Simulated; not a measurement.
Cs2NiO2: results and run times by method

The system is a crystal of composition Cs2NiO2. A relaxation of cell and atoms at the r²SCAN level (5 atoms, 9×9×9 k mesh) finished in 5.8 min, on 2 threads of an Arm Neoverse V1. Every run below took under ten minutes.

Starting cell: 5 atoms, space group I4/mmm, edges of 7.471 Å, angles of 145.7°, 145.7° and 49.3°, 26.35 Å³ per atom. Relaxations of cell and atoms, computed with an electronic-structure code. Settings: a 9×9×9 k mesh; spin-polarised. Each run used 2 threads of an Arm Neoverse V1.

Method  Basis        Relaxed volume (Å³/atom)  Gap (eV)  Net moment (μB)  Wall time  Notes
RPBE    PAW, 420 eV  30.12                     1.37      2.00             4.6 min
revPBE  PAW, 420 eV  29.49                     1.34      2.00             4.6 min
r²SCAN  PAW, 500 eV  26.27                     1.98      2.00             5.8 min    also fields on a grid

No ratio to RPBE is drawn for r²SCAN, since the runs differ in settings.

The r²SCAN run was launched with:
    dft run input.yaml --threads 2 --pin off --max-ram 5632MiB --backend cpu --events-out ev --progress --plain --runs-dir out

Times are wall-clock times, each measured once on a host shared with other jobs, which makes it rough. The times of the program are those of a development build of December 2026. With spin, its times can include a search for a lower state. Gaps are read on the k mesh, which can miss the band edges. Some runs may not have reached the lowest state. The results hold for the settings shown, and need not be converged.
